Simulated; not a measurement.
# C2H6OSi: results and run times by method

C2H6OSi (SMILES OC=C[SiH3]) has 10 atoms, and is taken here as neutral and with spin multiplicity 3, which need not be its ground state. A run at the B2GP-PLYP/cc-pVDZ level (90 basis functions) took 3.0 s, on 2 threads of an AMD EPYC 9R45 (Zen 5).

Neighbour distances include: Si–C 1.88 Å, C–O 1.36 Å, C–C 1.33 Å, Si–H 1.46 to 1.47 Å. Single point, run with an electronic-structure code. Settings: def2-SVP (90 functions); unrestricted; no search from other starts. r²SCAN-D4 took 1.7 s on 2 threads of an Intel Xeon Platinum 8375C (Ice Lake). Result: energy −444.03844 hartree.

Another geometry was used too. Neighbour distances include: Si–C 1.84 Å, C–O 1.35 Å, C–C 1.33 Å, Si–H 1.49 Å. Single point with forces, run with an electronic-structure code. Settings: cc-pVDZ (90 functions); unrestricted. B2GP-PLYP (8 frozen orbitals) took 3.0 s on 2 threads of an AMD EPYC 9R45 (Zen 5). Result: energy −443.97799 hartree.

The B2GP-PLYP/cc-pVDZ run was launched with `dft run in.yaml --threads 2 --pin off --events-out ev --progress --plain --max-ram 4352MiB`.

Each time is the wall time of a single run on a shared host, where other jobs can slow it. The times of the program are those of a development build of December 2026. Unless noted, its times include a search for a lower state from other starts. Results belong to these settings; their convergence is not shown here.
